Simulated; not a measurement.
Timings for CH2GeTeZn: HF and r²SCAN

CH2GeTeZn has 6 atoms, and is taken here as neutral and with spin multiplicity 1. A run at the r²SCAN-D4/def2-SVP level (113 basis functions) finished in 5.7 s, on 2 threads of an Intel Xeon at 2.5 GHz (Skylake/Cascade Lake). Every run below took under a minute.

Neighbour distances: Ge–Te 2.41 Å, Zn–Ge 2.42 Å, Ge–C 1.85 Å, C–H 1.08 to 1.09 Å. Single points, run with an electronic-structure code. Each run used 2 threads of an Intel Xeon at 2.5 GHz (Skylake/Cascade Lake).

Method     Basis                     Energy (hartree)  Wall time  Notes
r²SCAN-D4  def2-SVP (113 functions)  −4163.19795       5.7 s      no search from other starts; core potential
HF         STO-3G (70 functions)     −10394.62881      25 s

No ratio is drawn from the two times, since the runs differ in settings.

The r²SCAN-D4/def2-SVP run was launched with:
    dft run input.yaml --threads 2 --pin off --max-ram 4350MiB --events-out events.jsonl --progress --plain --runs-dir runs

Times are wall-clock times, each measured once on a shared host, where other jobs can slow it. The times of the program are those of a development build of December 2026. Unless noted, its times include a search for a lower state from other starts. Results belong to these settings; their convergence is not shown here.
